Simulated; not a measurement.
# How long does r²SCAN take for Cs2MgCl4?

The system is a periodic cell of composition Cs2MgCl4. A run at the r²SCAN level (28 atoms, 3×4×2 k mesh) finished in 3.1 min, on 1 thread of an Intel Xeon 6975P-C (Granite Rapids). Every run below took under five minutes.

Cell: 28 atoms, space group Pnma, edges of 9.834, 7.474 and 13.321 Å, angles of 90°, 34.97 Å³ per atom. Single points with forces, stress, populations and field gradients, computed with an electronic-structure code. Settings: a 3×4×2 k mesh; no spin polarisation. Each run used 1 thread of an Intel Xeon 6975P-C (Granite Rapids).
- PBE (plane waves to 420 eV with PAW): 81 s; gap 5.13 eV, pressure 0.8 GPa, largest force 0.078 eV/Å
- r²SCAN (plane waves to 500 eV with PAW; also fields on a grid): 3.1 min; gap 5.82 eV, pressure 0.0 GPa, largest force 0.013 eV/Å

No cost ratio is given, since the runs differ in settings.

The r²SCAN run was launched with `dft run input.yaml --threads 1 --pin off --max-ram 3072MiB --backend cpu --events-out ev --progress --plain --runs-dir out`.

Times are wall-clock times, each measured once on a shared host, where other jobs can slow it. The times of the program are those of a development build of December 2026. Gaps are read on the k mesh, which can miss the band edges. Results belong to these settings; their convergence is not shown here.
